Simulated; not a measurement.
# B4O5 at 11 levels of theory: results, times and hardware

B4O5 has 9 atoms, and is taken here as neutral and with spin multiplicity 1. A run at the CCSD(T)/def2-SVP level (126 basis functions) finished in 19 s, on 4 threads of an Arm Neoverse V1, building on an earlier run. Every run below took under a minute.

Neighbour distances: B–O 1.22 to 1.40 Å, B–B 1.58 Å. Single points, computed with an electronic-structure code. Settings: no search from other starts. Each run used 4 threads of an Arm Neoverse V1.

| Method | Basis | Energy (hartree) | Correlation energy (hartree) | HOMO–LUMO gap (eV) | Dipole (D) | Wall time | Notes |
| --- | --- | --- | --- | --- | --- | --- | --- |
| PBE-D4 | def2-TZVP (279 functions) | −475.48044 | – | 4.30 | – | 2.6 s | started from an earlier run |
| B97M-V | def2-TZVP (279 functions) | −475.94978 | – | 4.93 | – | 9.5 s | started from an earlier run |
| r²SCAN-D4 | def2-TZVP (279 functions) | −475.77040 | – | 4.82 | – | 4.9 s | started from an earlier run |
| HF | 6-31G (81 functions) | −473.13055 | – | 14.01 | – | 0.35 s |  |
| B3LYP-D4 | 6-31G (81 functions) | −475.66056 | – | 6.27 | – | 1.0 s |  |
| HSE06-D4 | def2-TZVP (279 functions) | −475.45446 | – | 5.90 | – | 4.3 s | started from an earlier run |
| PBE0-D4 | def2-TZVP (279 functions) | −475.47672 | – | 6.70 | 2.85 | 6.0 s | started from an earlier run; also forces |
| B2PLYP | def2-TZVP (279 functions) | −475.69857 | – | – | – | 7.5 s | 9 frozen orbitals; started from an earlier run |
| MP2 | def2-TZVP (279 functions) | −475.04536 | −1.48631 | – | – | 4.7 s | 9 frozen orbitals; started from an earlier run |
| RPA@PBE | def2-TZVP (279 functions) | −475.70414 | −2.24435 | – | – | 8.0 s | 9 frozen orbitals; started from an earlier run |
| CCSD(T) | def2-SVP (126 functions) | −474.24159 | −1.24755 | – | – | 19 s | 9 frozen orbitals; started from an earlier run |

No ratio to PBE-D4/def2-TZVP is drawn for the higher levels, because of different settings or a start from an earlier run.

The CCSD(T)/def2-SVP run was launched with `dft run in.yaml --threads 4 --pin off --events-out ev --progress --plain --max-ram 4787MiB`.

Times are wall-clock times, each measured once on a host shared with other jobs, which makes it rough. The program was a development build of December 2026, and later builds may differ in speed. Results belong to these settings; their convergence is not shown here.
